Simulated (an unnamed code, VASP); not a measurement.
# LiScF4 at 2 levels of theory: results, times and hardware

The system is a crystal of composition LiScF4. A relaxation of cell and atoms at the r²SCAN+rVV10 level (6 atoms, 8×8×8 k mesh) finished in 58 s in the unnamed code, on 2 threads of an Arm Neoverse V1.

Starting cell: 6 atoms, space group R-3m, edges of 6.060 Å, angles of 35.2°, 11.00 Å³ per atom. Relaxation of cell and atoms, computed with the unnamed code. Settings: plane waves to 500 eV with PAW; an 8×8×8 k mesh; no spin polarisation. r²SCAN+rVV10 took 58 s on 2 threads of an Arm Neoverse V1. Result: relaxed volume 10.86 Å³/atom, gap 6.62 eV.

The cell is the same as at the start above. Single point with forces and stress, computed with VASP 6.6.1. Settings: plane waves to 750 eV with PAW (F, Li_sv, Sc_sv); an 8×8×8 k mesh; no spin polarisation; PBEsol. Result: gap 6.06 eV, pressure 0.3 GPa, largest force 0.102 eV/Å.

The r²SCAN+rVV10 run was launched with `dft run input.yaml --threads 2 --pin off --max-ram 2211MiB --backend cpu --events-out ev --progress --plain --runs-dir out`.

Times are wall-clock times, each measured once on a host shared with other jobs, which makes it rough. The unnamed code was a development build of December 2026, and later builds may differ in speed. Gaps are read on the k mesh, which can miss the band edges. Results belong to these settings; their convergence is not shown here.
